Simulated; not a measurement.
# How long does PBE0 take for C12H10HfN2S2?

C12H10HfN2S2 has 27 atoms, and is taken here with a charge of +1 and with spin multiplicity 2. A run at the PBE0-D4/def2-TZVP level (608 basis functions) needed 12 s, on one NVIDIA H100 GPU and 2 threads of an AMD EPYC 7R13 (Zen 3).

Neighbour distances include: Hf–N 2.09 Å, Hf–C 2.52 to 2.56 Å, C–S 1.59 Å, C–N 1.21 Å. Single points, computed with an electronic-structure code. Settings: def2-TZVP (608 functions); unrestricted; no search from other starts; density fitting; core potential. Each run used one NVIDIA H100 GPU and 2 threads of an AMD EPYC 7R13 (Zen 3).

| Method | Energy (hartree) | Wall time | Notes |
| --- | --- | --- | --- |
| PBE-D4 | −1416.34348 | 7.0 s | started from an earlier run |
| LC-ωPBE | −1416.64146 | 11 s | started from an earlier run |
| PBE0-D4 | −1416.38440 | 12 s |  |

No ratio to PBE-D4 is drawn for LC-ωPBE or PBE0-D4, because of different settings or a start from an earlier run.

The PBE0-D4 run was launched with `dft run in.yaml --threads 2 --pin off --events-out ev --progress --plain --max-ram 22528MiB --backend cuda --devices 0, --max-vram 18GiB`.

Each time is the wall time of a single run on a host shared with other jobs, which makes it rough. Other jobs may have used the GPU too. The program was a development build of December 2026, and later builds may differ in speed. Results belong to these settings; their convergence is not shown here.
